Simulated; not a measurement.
# How long does r²SCAN take for CaPtSi3?

The system is a crystal of composition CaPtSi3. A run at the r²SCAN level (5 atoms, 10×10×10 k mesh) took 18 s, on 4 threads of an Arm Neoverse V2. Every run below took under a minute.

Cell: 5 atoms, space group I4mm, edges of 5.781 Å, angles of 136.8°, 136.8° and 62.8°, 17.90 Å³ per atom. Single points with forces, stress and populations, computed with an electronic-structure code. Settings: a 10×10×10 k mesh; no spin polarisation. Each run used 4 threads of an Arm Neoverse V2.

| Method | Basis | Gap (eV) | Pressure (GPa) | Largest force (eV/Å) | Wall time | Notes |
| --- | --- | --- | --- | --- | --- | --- |
| LDA | PAW, 420 eV | none | −5.8 | 0.202 | 8.4 s |  |
| PBEsol | PAW, 420 eV | none | −3.3 | 0.142 | 8.3 s |  |
| r²SCAN | PAW, 500 eV | none | −2.1 | 0.127 | 18 s | also fields on a grid |

No ratio to LDA is drawn for r²SCAN, since the runs differ in settings.

The r²SCAN run was launched with `dft run input.yaml --threads 4 --pin off --max-ram 7168MiB --backend cpu --events-out ev --progress --plain --runs-dir out`.

Each time is the wall time of a single run on a shared host, where other jobs can slow it. The times of the program are those of a development build of December 2026. Results belong to these settings; their convergence is not shown here.
